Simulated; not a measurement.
# The cost of calculations on GaAl

GaAl has 2 atoms, and is taken here as neutral and with spin multiplicity 3, which need not be its ground state. A run at the full CI/cc-pVDZ level (45 basis functions) finished in 20 s, on 1 thread of an Intel Xeon Platinum 8488C (Sapphire Rapids). Every run below took under a minute.

Neighbour distances: Ga–Al 3.02 Å. The geometry need not be a minimum. Single points, run with an electronic-structure code.

| Method | Basis | Energy (hartree) | Correlation energy (hartree) | Wall time | Hardware | Notes |
| --- | --- | --- | --- | --- | --- | --- |
| PBE | cc-pVDZ (45 functions) | −2166.76242 | – | 2.7 s | 1 thread, Intel Xeon Platinum 8488C (Sapphire Rapids) | unrestricted |
| B97M-V | cc-pVDZ (45 functions) | −2166.74986 | – | 8.5 s | 1 thread, Intel Xeon Platinum 8488C (Sapphire Rapids) | unrestricted |
| r²SCAN | cc-pVDZ (45 functions) | −2167.13808 | – | 6.5 s | 1 thread, Intel Xeon Platinum 8488C (Sapphire Rapids) | unrestricted |
| HF | cc-pVDZ (45 functions) | −2165.08898 | – | 2.7 s | 1 thread, Intel Xeon Platinum 8488C (Sapphire Rapids) | unrestricted |
| B3LYP | cc-pVDZ (45 functions) | −2167.25949 | – | 3.4 s | 1 thread, Intel Xeon Platinum 8488C (Sapphire Rapids) | unrestricted |
| PBE0 | cc-pVDZ (45 functions) | −2166.81873 | – | 2.2 s | 1 thread, Intel Xeon Platinum 8488C (Sapphire Rapids) | unrestricted |
| ωB97M-V | cc-pVDZ (45 functions) | −2167.06449 | – | 6.0 s | 1 thread, Intel Xeon Platinum 8488C (Sapphire Rapids) | unrestricted |
| B2PLYP | cc-pVDZ (45 functions) | −2166.65003 | – | 2.2 s | 1 thread, Intel Xeon Platinum 8488C (Sapphire Rapids) | 19 frozen orbitals; unrestricted |
| RPA@PBE | cc-pVDZ (45 functions) | −2165.25128 | −0.18473 | 3.9 s | 1 thread, Intel Xeon Platinum 8488C (Sapphire Rapids) | 19 frozen orbitals; unrestricted |
| CCSD(T) | cc-pVDZ (45 functions) | −2165.19731 | −0.10833 | 7.5 s | 1 thread, Intel Xeon Platinum 8488C (Sapphire Rapids) | 19 frozen orbitals; unrestricted |
| CCSD(T) | cc-pVTZ (77 functions) | −2165.28442 | −0.11879 | 26 s | 1 thread, AMD EPYC 7R13 (Zen 3) | 19 frozen orbitals; unrestricted |
| CCSDT(Q) | cc-pVDZ (45 functions) | −2165.19910 | −0.11012 | 12 s | 1 thread, Intel Xeon Platinum 8488C (Sapphire Rapids) | 19 frozen orbitals; unrestricted |
| full CI | cc-pVDZ (45 functions) | −2165.19904 | – | 20 s | 1 thread, Intel Xeon Platinum 8488C (Sapphire Rapids) | 19 frozen orbitals; restricted open-shell |
| full CI | cc-pVDZ (45 functions) | −2165.19904 | – | 17 s | 1 × NVIDIA H100 + 1 thread, AMD EPYC 7R13 (Zen 3) | 19 frozen orbitals; restricted open-shell |

No ratio to PBE/cc-pVDZ is drawn for the higher levels, because of different hardware or settings or searches for a lower state. CCSDT(Q)/cc-pVDZ lies 1.79 millihartree below CCSD(T)/cc-pVDZ. A busy host probably lengthened the run of HF/cc-pVDZ.

The full CI/cc-pVDZ (CPU) run was launched with `dft run in.yaml --threads 1 --pin off --events-out ev --progress --plain --max-ram 2393MiB`.

Times are wall-clock times, each measured once on a host shared with other jobs, which makes it rough. Other jobs may have used the GPU too. The program was a development build of December 2026, and later builds may differ in speed. Unless noted, its times include a search for a lower state from other starts. The results hold for the settings shown, and need not be converged.
